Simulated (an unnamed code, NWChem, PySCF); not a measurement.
How long does CCSD(T) take for Si2H5O2F?

Si2H5O2F (SMILES O[SiH2][SiH](O)F) has 10 atoms, and is taken here as neutral and with spin multiplicity 1. A run at the CCSD(T)/def2-TZVPP level (247 basis functions) finished in 5.5 s in the unnamed code, on one NVIDIA H100 GPU and 2 threads of an AMD EPYC 7R13 (Zen 3).

Neighbour distances include: Si–Si 2.35 Å, Si–F 1.61 Å, Si–O 1.64 to 1.65 Å, Si–H 1.48 to 1.49 Å. Single points, run with the unnamed code.

Method     Basis                       Energy (hartree)  Correlation energy (hartree)  HOMO–LUMO gap (eV)  Dipole (D)  Wall time  Hardware                                            Notes
PBE-D4     def2-TZVPP (247 functions)  −832.02049        –                             5.05                1.31        3.7 s      2 threads, AMD EPYC 7R13 (Zen 3)                    also forces
r²SCAN-D4  def2-TZVPP (247 functions)  −832.41006        –                             5.70                1.36        6.5 s      2 threads, AMD EPYC 7R13 (Zen 3)                    also forces
B3LYP-D4   def2-TZVPP (247 functions)  −832.63318        –                             6.81                1.38        7.5 s      2 threads, AMD EPYC 7R13 (Zen 3)                    also forces
PBE0-D4    def2-TZVPP (247 functions)  −832.07825        –                             7.21                –           4.9 s      2 threads, AMD EPYC 7R13 (Zen 3)
ωB97M-V    def2-TZVPP (247 functions)  −832.46020        –                             11.01               1.39        19 s       2 threads, AMD EPYC 7R13 (Zen 3)                    also forces
B2PLYP     def2-TZVPP (247 functions)  −832.18820        –                             –                   –           13 s       2 threads, AMD EPYC 7R13 (Zen 3)                    13 frozen orbitals
MP2        def2-QZVPP (461 functions)  −831.33084        −1.05412                      –                   –           4.7 s      1 × NVIDIA H100 + 2 threads, AMD EPYC 7R13 (Zen 3)  13 frozen orbitals
CCSD(T)    def2-TZVPP (247 functions)  −831.28127        −1.03561                      –                   –           5.5 s      1 × NVIDIA H100 + 2 threads, AMD EPYC 7R13 (Zen 3)  13 frozen orbitals

No ratio to PBE-D4/def2-TZVPP is drawn for the higher levels, because of different hardware or settings or possibly different loads on the hosts. A busy host probably lengthened the run of B2PLYP/def2-TZVPP.

Neighbour distances at the start include: Si–Si 2.29 Å, Si–F 1.63 Å, Si–O 1.62 to 1.63 Å, Si–H 1.46 to 1.47 Å. Geometry optimisation, run with the unnamed code. Settings: def2-TZVP (197 functions). PBE0-D4 took 39 s on one NVIDIA H100 GPU and 2 threads of an AMD EPYC 7R13 (Zen 3). Result: energy −832.07438 hartree, dipole 1.43 D.

Another geometry was used too. Neighbour distances include: Si–Si 2.35 Å, Si–F 1.60 Å, Si–O 1.64 to 1.66 Å, Si–H 1.48 to 1.49 Å. Single points, run with PySCF 2.14.0. Each one ran with 1 thread of an Arm Neoverse V2.

Method  Basis                      Energy (hartree)  HOMO–LUMO gap (eV)  Dipole (D)  Notes
PBE     def2-SVP (103 functions)   −831.47058        5.43                3.00        also forces
TPSS    def2-SVPD (157 functions)  −832.13603        5.55                3.03        also forces
HF      def2-SVP (103 functions)   −829.69748        14.11               3.56        also forces
PBE0    def2-SVP (103 functions)   −831.53334        7.62                3.18        also forces
B2PLYP  6-31G (63 functions)       −831.64341        –                   –           13 frozen orbitals

At the same numerical settings on the same kind of machine, PBE0/def2-SVP took about as long as PBE/def2-SVP. No ratio to PBE/def2-SVP is drawn for TPSS/def2-SVPD or B2PLYP/6-31G, since the runs differ in settings.

The geometry is the same as just above. Single points, computed with NWChem 7.3.0. Each run used 1 thread of an Intel Xeon 6975P-C (Granite Rapids).

Method  Basis                      Energy (hartree)  HOMO–LUMO gap (eV)  Dipole (D)  Notes
PBE     def2-SVP (103 functions)   −831.47058        –                   3.00        also forces
TPSS    def2-SVPD (157 functions)  −832.13603        5.55                3.03        also forces
HF      def2-SVP (103 functions)   −829.69748        14.11               3.56        also forces
B3LYP   6-31G* (93 functions)      −832.40928        7.04                3.22        Cartesian functions; also forces
B2PLYP  6-31G (63 functions)       −831.64341        –                   –           13 frozen orbitals

No ratio to PBE/def2-SVP is drawn for TPSS/def2-SVPD, B3LYP/6-31G* or B2PLYP/6-31G, since the runs differ in settings.

The CCSD(T)/def2-TZVPP run was launched with:
    dft run in.yaml --threads 2 --pin off --events-out ev --progress --plain --max-ram 22528MiB --backend cuda --devices 0, --max-vram 18GiB

Times are wall-clock times, each measured once on a host shared with other jobs, which makes it rough. Other jobs may have used the GPU too. The times of the unnamed code are those of a development build of December 2026. Unless noted, its times include a search for a lower state from other starts. Results belong to these settings; their convergence is not shown here.
